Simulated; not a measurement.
# Timings for SbH3SO: PBE, CCSD(T) and more

SbH3SO (SMILES O[S][SbH2]) has 6 atoms, and is taken here as neutral and with spin multiplicity 1. A run at the CCSD(T)/def2-TZVPP level (165 basis functions) took 4.6 min, on 4 threads of an Arm Neoverse N1. Every run below took under five minutes.

Neighbour distances: Sb–S 2.37 Å, S–O 1.70 Å, Sb–H 1.70 to 1.71 Å, O–H 0.98 Å. The geometry need not be a minimum. Single points with forces, computed with an electronic-structure code. Settings: def2-TZVPP (165 functions); core potential. Hardware for each run: 4 threads of an Arm Neoverse N1.
- PBE-D4: 2.1 s; energy −715.24274 hartree, dipole 0.60 D
- r²SCAN-D4: 4.1 s; energy −715.52007 hartree, dipole 0.60 D
- LC-ωPBE: 2.8 s; energy −715.36200 hartree, dipole 0.47 D
- PBE0-D4: 3.1 s; energy −715.28021 hartree, HOMO–LUMO gap 4.89 eV, dipole 0.54 D
- ωB97M-V: 9.0 s; energy −715.40129 hartree, dipole 0.51 D
- CCSD(T) (10 frozen orbitals): 4.6 min; energy −714.22855 hartree, correlation energy −0.81984 hartree

With matching settings and hardware, r²SCAN-D4 took about 2.0 times as long as PBE-D4, ωB97M-V about 4.3 times and CCSD(T) about 130 times.

The CCSD(T) run was launched with `dft run in.yaml --threads 4 --pin off --events-out ev --progress --plain --max-ram 5222MiB`.

Each time is the wall time of a single run on a host shared with other jobs, which makes it rough. The program was a development build of December 2026, and later builds may differ in speed. Unless noted, its times include a search for a lower state from other starts. The results hold for the settings shown, and need not be converged.
